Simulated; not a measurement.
# CH5InOS: results and run times by method

CH5InOS has 9 atoms, and is taken here as neutral and with spin multiplicity 1. A run at the CCSD(T)/def2-TZVPP level (224 basis functions) needed 2.4 min, on 4 threads of an Arm Neoverse V1. Every run below took under five minutes.

Neighbour distances include: In–S 2.38 Å, In–O 1.99 Å, In–C 2.14 Å, S–H 1.34 Å. The geometry need not be a minimum. Single points, run with an electronic-structure code. Settings: core potential. Each run used 4 threads of an Arm Neoverse V1.

| Method | Basis | Energy (hartree) | Correlation energy (hartree) | HOMO–LUMO gap (eV) | Wall time | Notes |
| --- | --- | --- | --- | --- | --- | --- |
| LDA | def2-TZVPP (224 functions) | −702.16230 | – | – | 1.2 s |  |
| PBE-D4 | def2-TZVPP (224 functions) | −704.48207 | – | – | 2.0 s |  |
| B97M-V | def2-TZVPP (224 functions) | −704.66052 | – | – | 9.5 s |  |
| r²SCAN-D4 | def2-TZVPP (224 functions) | −704.76768 | – | – | 4.4 s |  |
| B3LYP-D4 | def2-TZVPP (224 functions) | −704.88327 | – | – | 2.5 s |  |
| PBE0-D4 | def2-TZVPP (224 functions) | −704.51810 | – | 6.37 | 3.0 s |  |
| ωB97M-V | def2-TZVPP (224 functions) | −704.65833 | – | – | 9.0 s |  |
| B2PLYP | def2-TZVPP (224 functions) | −704.35589 | – | – | 5.5 s | 11 frozen orbitals |
| MP2 | def2-QZVPP (416 functions) | −703.64511 | −1.12939 | – | 17 s | 11 frozen orbitals |
| RPA@PBE | def2-TZVPP (224 functions) | −703.82658 | −1.38898 | – | 7.0 s | 11 frozen orbitals |
| CCSD(T) | def2-TZVPP (224 functions) | −703.44935 | −0.95215 | – | 2.4 min | 11 frozen orbitals |

On like hardware and at like settings, B2PLYP/def2-TZVPP took about 2.8 times as long as PBE-D4/def2-TZVPP, RPA@PBE/def2-TZVPP about 3.5 times and CCSD(T)/def2-TZVPP about 73 times. No ratio to PBE-D4/def2-TZVPP is drawn for MP2/def2-QZVPP, since the runs differ in settings.

The CCSD(T)/def2-TZVPP run was launched with `dft run in.yaml --threads 4 --pin off --events-out ev --progress --plain --max-ram 9574MiB`.

Times are wall-clock times, each measured once on a shared host, where other jobs can slow it. The times of the program are those of a development build of December 2026. Unless noted, its times include a search for a lower state from other starts. The results hold for the settings shown, and need not be converged.
